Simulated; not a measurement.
# What HF and r²SCAN cost for C4H7NSSi

C4H7NSSi (SMILES NC1=C(S)[SiH2]C=C1) has 14 atoms, and is taken here as neutral and with spin multiplicity 1. A run at the r²SCAN-D4/def2-SVP level (141 basis functions) needed 12 s, on 2 threads of an Intel Xeon at 2.5 GHz (Skylake/Cascade Lake). Every run below took under a minute.

Neighbour distances include: C–S 1.77 Å, Si–C 1.88 Å, C–N 1.38 Å, C–C 1.34 to 1.46 Å. Single points, computed with an electronic-structure code. Each one ran with 2 threads of an Intel Xeon at 2.5 GHz (Skylake/Cascade Lake).
- r²SCAN-D4 (def2-SVP, 141 functions; no search from other starts): 12 s; energy −898.49742 hartree, HOMO–LUMO gap 2.49 eV
- HF (STO-3G, 50 functions): 2.7 s; energy −886.15707 hartree

No cost ratio is given, since the runs differ in settings. A busy host probably lengthened the run of HF/STO-3G.

The r²SCAN-D4/def2-SVP run was launched with `dft run input.yaml --threads 2 --pin off --max-ram 5220MiB --events-out events.jsonl --progress --plain --runs-dir runs`.

Times are wall-clock times, each measured once on a host shared with other jobs, which makes it rough. The times of the program are those of a development build of December 2026. Unless noted, its times include a search for a lower state from other starts. The results hold for the settings shown, and need not be converged.
